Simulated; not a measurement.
C3H8OSi: results and run times by method

C3H8OSi (SMILES CC1([SiH3])CO1) has 13 atoms, and is taken here as neutral and with spin multiplicity 1. A run at the CCSD(T)/def2-SVP level (114 basis functions) needed 9.6 s, on 2 threads of an Intel Xeon Platinum 8375C (Ice Lake). Every run below took under ten seconds.

Neighbour distances include: Si–C 1.89 Å, C–O 1.40 to 1.43 Å, C–C 1.47 to 1.51 Å, Si–H 1.49 to 1.50 Å. Single points, computed with an electronic-structure code. Each run used 2 threads of an Intel Xeon Platinum 8375C (Ice Lake).

Method   Basis                       Energy (hartree)  Correlation energy (hartree)  Wall time  Notes
MP2      def2-TZVPP (278 functions)  −482.96072        −0.87289                      8.4 s      9 frozen orbitals
CCSD(T)  def2-SVP (114 functions)    −482.54883        −0.78531                      9.6 s      9 frozen orbitals

No cost ratio is given, since the runs differ in settings.

Another geometry was used too. Neighbour distances include: Si–C 1.90 Å, C–O 1.39 to 1.42 Å, C–C 1.47 to 1.51 Å, Si–H 1.46 to 1.47 Å. Single point, run with an electronic-structure code. Settings: def2-SVP (114 functions); no search from other starts. r²SCAN-D4 took 1.6 s on 2 threads of an Intel Xeon Platinum 8375C (Ice Lake). Result: energy −483.41895 hartree, HOMO–LUMO gap 6.70 eV.

The CCSD(T)/def2-SVP run was launched with:
    dft run input.yaml --threads 2 --pin off --max-ram 5220MiB --events-out events.jsonl --progress --plain --runs-dir runs

Each time is the wall time of a single run on a shared host, where other jobs can slow it. The times of the program are those of a development build of December 2026. Unless noted, its times include a search for a lower state from other starts. The results hold for the settings shown, and need not be converged.
